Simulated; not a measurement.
The cost of calculations on CH9AlAsN

CH9AlAsN has 13 atoms, and is taken here as neutral and with spin multiplicity 1. A run at the CCSD(T)/def2-TZVPP level (278 basis functions) finished in 64 s, on 8 threads of a virtual AMD Turin. Every run below took under five minutes.

Neighbour distances include: Al–As 2.61 Å, Al–N 1.89 Å, C–N 1.46 Å, As–H 1.50 to 1.68 Å. The geometry comes from a search for a transition state. Single points, computed with an electronic-structure code. Each run used 8 threads of a virtual AMD Turin.

Method     Basis                       Energy (hartree)  Correlation energy (hartree)  HOMO–LUMO gap (eV)  Wall time  Notes
LDA        def2-TZVPP (278 functions)  −2571.37198       –                             –                   1.2 s
PBE-D4     def2-TZVPP (278 functions)  −2575.99205       –                             –                   1.5 s
B97M-V     def2-TZVPP (278 functions)  −2576.11625       –                             –                   3.5 s
r²SCAN-D4  def2-TZVPP (278 functions)  −2576.49958       –                             –                   2.0 s
HF         STO-3G (46 functions)       −2544.64369       –                             –                   0.20 s
B3LYP-D4   def2-TZVPP (278 functions)  −2576.68345       –                             –                   2.0 s
PBE0-D4    def2-TZVPP (278 functions)  −2576.09303       –                             6.19                1.9 s
ωB97M-V    def2-TZVPP (278 functions)  −2576.37633       –                             –                   4.4 s
PBE-QIDH   def2-TZVPP (278 functions)  −2575.66145       –                             –                   3.8 s      16 frozen orbitals
MP2        def2-QZVPP (543 functions)  −2574.83658       −1.10867                      –                   12 s       16 frozen orbitals
RPA@PBE    def2-TZVPP (278 functions)  −2574.94099       −1.33318                      –                   3.0 s      16 frozen orbitals
CCSD(T)    def2-TZVPP (278 functions)  −2574.54011       −0.86953                      –                   64 s       16 frozen orbitals

At the same numerical settings on the same kind of machine, PBE-QIDH/def2-TZVPP took about 2.5 times as long as PBE-D4/def2-TZVPP, RPA@PBE/def2-TZVPP about 2.0 times and CCSD(T)/def2-TZVPP about 42 times. No ratio to PBE-D4/def2-TZVPP is drawn for MP2/def2-QZVPP, since the runs differ in settings.

The CCSD(T)/def2-TZVPP run was launched with:
    dft run in.yaml --threads 8 --pin off --events-out ev --progress --plain --max-ram 19148MiB

Times are wall-clock times, each measured once on a shared host, where other jobs can slow it. The times of the program are those of a development build of December 2026. Unless noted, its times include a search for a lower state from other starts. Results belong to these settings; their convergence is not shown here.
